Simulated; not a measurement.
# What RPBE and BCCD(T) cost for C2H3FS2

C2H3FS2 has 8 atoms, and is taken here with a charge of −1 and with spin multiplicity 2. A run at the BCCD(T)/6-31G level (59 basis functions) finished in 7.5 s, on 2 threads of an Arm Neoverse V2.

Neighbour distances include: C–S 1.62 to 1.72 Å, C–F 1.38 Å, C–C 1.51 Å, S–H 1.35 Å. Single point with forces, computed with an electronic-structure code. Settings: cc-pVDZ (93 functions); unrestricted. RPBE-D4 took 2.8 s on 2 threads of an Arm Neoverse V2. Result: energy −974.18017 hartree.

Another geometry was used too. Neighbour distances include: C–S 1.68 to 1.77 Å, C–F 1.20 Å, C–C 1.68 Å, S–H 1.14 Å. The geometry need not be a minimum. Single point, computed with an electronic-structure code. Settings: 6-31G (59 functions); restricted open-shell; density fitting. BCCD(T) (13 frozen orbitals) took 7.5 s on 2 threads of an Arm Neoverse V2. Result: energy −972.07222 hartree, correlation energy −0.42606 hartree.

The BCCD(T)/6-31G run was launched with `dft run in.yaml --threads 2 --pin off --events-out ev --progress --plain --max-ram 4352MiB`.

Times are wall-clock times, each measured once on a host shared with other jobs, which makes it rough. The program was a development build of December 2026, and later builds may differ in speed. Unless noted, its times include a search for a lower state from other starts. Results belong to these settings; their convergence is not shown here.
